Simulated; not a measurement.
Timings for InSiN2H7O: HF and r²SCAN

InSiN2H7O has 12 atoms, and is taken here as neutral and with spin multiplicity 1. A run at the r²SCAN-D4/def2-SVP level (121 basis functions) took 1.5 s, on 2 threads of an Intel Xeon 6975P-C (Granite Rapids). Every run below took under ten seconds.

Neighbour distances include: In–Si 2.98 Å, In–O 1.94 Å, In–N 2.12 to 2.34 Å, Si–N 1.69 to 1.81 Å. Single points, computed with an electronic-structure code. Each one ran with 2 threads of an Intel Xeon 6975P-C (Granite Rapids).

Method     Basis                     Energy (hartree)  HOMO–LUMO gap (eV)  Wall time  Notes
r²SCAN-D4  def2-SVP (121 functions)  −668.33567        5.08                1.5 s      no search from other starts; core potential
HF         STO-3G (58 functions)     −6153.96869       –                   0.59 s

No ratio is drawn from the two times, since the runs differ in settings.

The r²SCAN-D4/def2-SVP run was launched with:
    dft run input.yaml --threads 2 --pin off --max-ram 5220MiB --events-out events.jsonl --progress --plain --runs-dir runs

Times are wall-clock times, each measured once on a shared host, where other jobs can slow it. The times of the program are those of a development build of December 2026. Unless noted, its times include a search for a lower state from other starts. Results belong to these settings; their convergence is not shown here.
